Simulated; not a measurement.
# C5H11NS: results and run times by method

C5H11NS (SMILES CSC=CN(C)C) has 18 atoms, and is taken here as neutral and with spin multiplicity 1. A run at the r²SCAN-D4/def2-SVP level (157 basis functions) finished in 2.2 s, on 4 threads of an Arm Neoverse V1. Every run below took under ten seconds.

Neighbour distances: C–S 1.76 to 1.82 Å, C–N 1.37 to 1.44 Å, C–C 1.34 Å, C–H 1.08 to 1.10 Å. Single points, computed with an electronic-structure code. Each run used 4 threads of an Arm Neoverse V1.
- r²SCAN-D4 (def2-SVP, 157 functions; no search from other starts): 2.2 s; energy −649.57117 hartree
- HF (STO-3G, 50 functions): 0.22 s; energy −640.30778 hartree

No cost ratio is given, since the runs differ in settings.

The r²SCAN-D4/def2-SVP run was launched with `dft run input.yaml --threads 4 --pin off --max-ram 7830MiB --events-out events.jsonl --progress --plain --runs-dir runs`.

Times are wall-clock times, each measured once on a host shared with other jobs, which makes it rough. The program was a development build of December 2026, and later builds may differ in speed. Unless noted, its times include a search for a lower state from other starts. Results belong to these settings; their convergence is not shown here.
